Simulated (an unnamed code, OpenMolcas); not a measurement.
# Timings for H2: PBE, B2PLYP and more

H2 has 2 atoms, and is taken here with a charge of +1 and with spin multiplicity 2. A run at the B2PLYP/def2-TZVPP level (28 basis functions) finished in 0.11 s in the unnamed code, on 1 thread of an Intel Xeon 6975P-C (Granite Rapids).

Neighbour distances: H–H 0.75 Å. Single points, computed with the unnamed code. Settings: unrestricted. Hardware for each run: 1 thread of an Intel Xeon 6975P-C (Granite Rapids).

| Method | Basis | Energy (hartree) | Wall time | Notes |
| --- | --- | --- | --- | --- |
| PBE-D4 | def2-TZVPP (28 functions) | −0.57081 | 0.10 s |  |
| r²SCAN-D4 | def2-TZVPP (28 functions) | −0.57217 | 0.20 s |  |
| HF | def2-QZVPP (60 functions) | −0.57114 | 0.05 s |  |
| B3LYP-D4 | def2-TZVPP (28 functions) | −0.57301 | 0.10 s |  |
| PBE0-D4 | def2-TZVPP (28 functions) | −0.57250 | 0.09 s |  |
| ωB97M-V | def2-TZVPP (28 functions) | −0.55524 | 0.23 s |  |
| B2PLYP | def2-TZVPP (28 functions) | −0.56952 | 0.11 s | no frozen orbitals |

No ratio to PBE-D4/def2-TZVPP is drawn for the higher levels, because of searches for a lower state.

Neighbour distances: H–H 0.75 Å. Single points, computed with OpenMolcas 26.06. Settings: 6-31G** (10 functions); unrestricted. Each run used 1 thread of an Arm Neoverse V1.

| Method | Energy (hartree) |
| --- | --- |
| PBE | −0.56898 |
| r²SCAN | −0.56965 |
| HF | −0.56698 |
| PBE0 | −0.57025 |

No ratio to PBE is drawn for r²SCAN or PBE0, because of a very short run.

The B2PLYP/def2-TZVPP run was launched with `dft run input.yaml --threads 1 --pin off --max-ram 2560MiB --backend cpu --events-out ev --progress --plain --runs-dir out`.

Times are wall-clock times, each measured once on a host shared with other jobs, which makes it rough. The times of the unnamed code are those of a development build of December 2026. Unless noted, its times include a search for a lower state from other starts. Results belong to these settings; their convergence is not shown here.
